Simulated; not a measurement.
# How long does r²SCAN take for Cu2Al?

The system is a crystal of composition Cu2Al. A run at the r²SCAN level (3 atoms, 24×24×24 k mesh) finished in 2.2 min, on 1 thread of an Intel Xeon 6975P-C (Granite Rapids). Every run below took under five minutes.

Cell: 3 atoms, space group I4/mmm, edges of 4.641 Å, angles of 141.6°, 141.6° and 55.4°, 12.75 Å³ per atom. Single points with forces, stress, bands on a path, DOS, Bader charges and populations, run with an electronic-structure code. Settings: a 24×24×24 k mesh; no spin polarisation. Each one ran with 1 thread of an Intel Xeon 6975P-C (Granite Rapids).

| Method | Basis | Gap (eV) | Pressure (GPa) | Largest force (eV/Å) | Wall time | Notes |
| --- | --- | --- | --- | --- | --- | --- |
| LDA | PAW, 420 eV | none | −10.2 | 0.074 | 70 s |  |
| PBE | PAW, 420 eV | none | 0.0 | 0.000 | 86 s | also fields on a grid |
| r²SCAN | PAW, 500 eV | none | −4.8 | 0.059 | 2.2 min |  |

No ratio to PBE is drawn for r²SCAN, since the runs differ in settings.

The r²SCAN run was launched with `dft run input.yaml --threads 1 --pin off --max-ram 2560MiB --backend cpu --events-out ev --progress --plain --runs-dir out`.

Times are wall-clock times, each measured once on a shared host, where other jobs can slow it. The times of the program are those of a development build of December 2026. The results hold for the settings shown, and need not be converged.
